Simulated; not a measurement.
# NaSiNH2 at 6 levels of theory: results, times and hardware

NaSiNH2 has 5 atoms, and is taken here as neutral and with spin multiplicity 1. A run at the CCSD(T)/def2-TZVPP level (133 basis functions) finished in 12 s, on 2 threads of an Arm Neoverse V2. Every run below took under a minute.

Neighbour distances: Si–N 1.58 Å, Na–N 2.07 Å, Si–H 1.50 Å. Single points, computed with an electronic-structure code. Settings: def2-TZVPP (133 functions). Each one ran with 2 threads of an Arm Neoverse V2.

| Method | Energy (hartree) | Correlation energy (hartree) | HOMO–LUMO gap (eV) | Wall time | Notes |
| --- | --- | --- | --- | --- | --- |
| PBE-D4 | −507.40377 | – | – | 1.2 s |  |
| r²SCAN-D4 | −507.64425 | – | – | 2.5 s |  |
| B3LYP-D4 | −507.77447 | – | – | 1.4 s |  |
| PBE0-D4 | −507.43967 | – | 3.34 | 1.4 s |  |
| ωB97M-V | −507.67397 | – | – | 6.0 s |  |
| CCSD(T) | −506.92828 | −0.54832 | – | 12 s | 7 frozen orbitals |

With matching settings and hardware, r²SCAN-D4 took about 2.0 times as long as PBE-D4, ωB97M-V about 4.8 times and CCSD(T) about 9.6 times.

The CCSD(T) run was launched with `dft run in.yaml --threads 2 --pin off --events-out ev --progress --plain --max-ram 4352MiB`.

Each time is the wall time of a single run on a shared host, where other jobs can slow it. The times of the program are those of a development build of December 2026. Unless noted, its times include a search for a lower state from other starts. Results belong to these settings; their convergence is not shown here.
